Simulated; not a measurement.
Timings for ScZr7O16: PBE, HSE06 and more

The system is a supercell of composition ScZr7O16. A run at the HSE06 level (24 atoms, 1×1×1 shifted k mesh) took 52 s, on 8 threads of an Arm Neoverse V1, building on an earlier run. Every run below took under a minute.

Cell: 24 atoms, edges of 7.358 Å, angles of 121°, 121° and 88.2°, 11.55 Å³ per atom. Single points with forces, run with an electronic-structure code. Settings: a 1×1×1 shifted k mesh; spin-polarised; total moment held. Hardware for each run: 8 threads of an Arm Neoverse V1.

Method  Basis                         Gap (eV)  Largest force (eV/Å)  Net moment (μB)  Wall time  Notes
PBE     PAW (an earlier set), 550 eV  0.09      0.025                 1.00             6.8 s
r²SCAN  PAW (an earlier set), 500 eV  0.15      0.121                 1.00             11 s
HSE06   PAW (an earlier set), 420 eV  0.86      0.350                 1.00             52 s       started from an earlier run; also populations, field gradients and analysis of states

No ratio to PBE is drawn for r²SCAN or HSE06, since the runs differ in settings. At one k point in this cell, the results of HSE06 may be off.

The HSE06 run was launched with:
    dft run input.yaml --threads 8 --pin off --max-ram 18841MiB --backend cpu --events-out ev --progress --plain --runs-dir out

Each time is the wall time of a single run on a host shared with other jobs, which makes it rough. The program was a development build of December 2026, and later builds may differ in speed. With spin, its times can include a search for a lower state. Gaps lie between the cell's highest filled and lowest empty level on the k mesh. The 1×1×1 mesh is coarse, and a denser one would cost more. Results belong to these settings; their convergence is not shown here.
